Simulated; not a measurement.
# C3H9BSSi: results and run times by method

C3H9BSSi (SMILES CC=CBS[SiH3]) has 15 atoms, and is taken here as neutral and with spin multiplicity 3, which need not be its ground state. A run at the CCSD(T)/def2-SVP level (137 basis functions) finished in 61 s, on 4 threads of an Arm Neoverse V2. Every run below took under five minutes.

Neighbour distances include: Si–S 2.18 Å, B–S 1.82 Å, C–C 1.46 to 1.50 Å, B–C 1.53 Å. Single points, computed with an electronic-structure code. Settings: unrestricted. Each one ran with 4 threads of an Arm Neoverse V2.
- MP2 (def2-TZVPP, 334 functions; 14 frozen orbitals): 12 s; energy −830.88921 hartree, correlation energy −0.85604 hartree
- CCSD(T) (def2-SVP, 137 functions; 14 frozen orbitals): 61 s; energy −830.43650 hartree, correlation energy −0.79575 hartree

No ratio is drawn from the two times, since the runs differ in settings.

Another geometry was used too. Neighbour distances include: Si–S 2.18 Å, B–S 1.81 Å, C–C 1.36 to 1.49 Å, B–C 1.54 Å. Single point, run with an electronic-structure code. Settings: def2-SVPD (203 functions); unrestricted. PBE0 took 7.8 s on 4 threads of an Arm Neoverse V2. Result: energy −831.41793 hartree.

The CCSD(T)/def2-SVP run was launched with `dft run input.yaml --threads 4 --pin off --max-ram 7830MiB --events-out events.jsonl --progress --plain --runs-dir runs`.

Each time is the wall time of a single run on a shared host, where other jobs can slow it. The times of the program are those of a development build of December 2026. Unless noted, its times include a search for a lower state from other starts. The results hold for the settings shown, and need not be converged.
